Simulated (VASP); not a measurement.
# Li2RuBr3 at 2 levels of theory: results, times and hardware

The system is a crystal of composition Li2RuBr3. A run at the r²SCAN level (6 atoms, 12×12×4 k mesh) took 23 min in VASP, with 1 MPI rank on an Intel Xeon.

Cell: 6 atoms, space group P3m1, edges of 3.870, 3.870 and 10.089 Å, angles of 90°, 90° and 120°, 21.81 Å³ per atom. Single points with forces and stress, run with VASP 6.6.1. Settings: a 12×12×4 k mesh; no spin polarisation. Each one ran with 1 MPI rank on an Intel Xeon.
- PBE (plane waves to 750 eV with PAW (Br, Li_sv, Ru_pv); also fields on a grid): 7.4 min; no gap, pressure 0.0 GPa, largest force 0.023 eV/Å
- r²SCAN (plane waves to 830 eV with PAW (Br, Li_sv, Ru_pv)): 23 min; no gap, pressure −0.9 GPa, largest force 0.065 eV/Å

No ratio is drawn from the two times, since the runs differ in settings. The time of r²SCAN includes a first step with PBE, which took 7.4 min.

Each step of the r²SCAN run was launched with `mpirun -np 1 vasp_std > vasp.out`.

Each time is the wall time of a single run on a host shared with other jobs, which makes it rough. The results hold for the settings shown, and need not be converged.
